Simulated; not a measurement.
# How long does r²SCAN take for GaGeSiHCl?

GaGeSiHCl (SMILES [SiH]#[Ge][Ga+][Cl]) has 5 atoms, and is taken here with a charge of +1 and with spin multiplicity 1. A run at the r²SCAN-D4/def2-SVP level (105 basis functions) took 2.5 s, on 1 thread of an Intel Xeon 6975P-C (Granite Rapids). Every run below took under ten seconds.

Neighbour distances: Ga–Ge 2.59 Å, Ga–Cl 2.09 Å, Ge–Si 2.28 Å, Si–H 1.49 Å. Single points, computed with an electronic-structure code. Each run used 1 thread of an Intel Xeon 6975P-C (Granite Rapids).

| Method | Basis | Energy (hartree) | HOMO–LUMO gap (eV) | Wall time | Notes |
| --- | --- | --- | --- | --- | --- |
| r²SCAN-D4 | def2-SVP (105 functions) | −4751.07752 | 1.54 | 2.5 s | no search from other starts |
| HF | STO-3G (55 functions) | −4693.17322 | – | 1.4 s |  |

No cost ratio is given, since the runs differ in settings.

The r²SCAN-D4/def2-SVP run was launched with `dft run input.yaml --threads 1 --pin off --max-ram 2610MiB --events-out events.jsonl --progress --plain --runs-dir runs`.

Times are wall-clock times, each measured once on a shared host, where other jobs can slow it. The times of the program are those of a development build of December 2026. Unless noted, its times include a search for a lower state from other starts. Results belong to these settings; their convergence is not shown here.
